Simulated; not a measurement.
# What PBE and PBE0 cost for C2H3Ga

C2H3Ga has 6 atoms, and is taken here as neutral and with spin multiplicity 3, which need not be its ground state. A run at the PBE0-D4/def2-TZVP level (128 basis functions) took 4.6 s, on 4 threads of an Arm Neoverse V1. Every run below took under ten seconds.

Neighbour distances: Ga–C 1.92 Å, C–C 1.22 Å, Ga–H 1.57 Å, C–H 1.07 Å. Single points, run with an electronic-structure code. Settings: def2-TZVP (128 functions); unrestricted; no search from other starts. Each one ran with 4 threads of an Arm Neoverse V1.

| Method | Energy (hartree) | Wall time | Notes |
| --- | --- | --- | --- |
| PBE-D4 | −2002.26971 | 1.8 s | started from an earlier run |
| r²SCAN-D4 | −2002.60576 | 7.5 s | started from an earlier run |
| PBE0-D4 | −2002.30225 | 4.6 s |  |

No ratio to PBE-D4 is drawn for r²SCAN-D4 or PBE0-D4, because of different settings or a start from an earlier run.

The PBE0-D4 run was launched with `dft run in.yaml --threads 4 --pin off --events-out ev --progress --plain --max-ram 3916MiB`.

Times are wall-clock times, each measured once on a host shared with other jobs, which makes it rough. The program was a development build of December 2026, and later builds may differ in speed. Results belong to these settings; their convergence is not shown here.
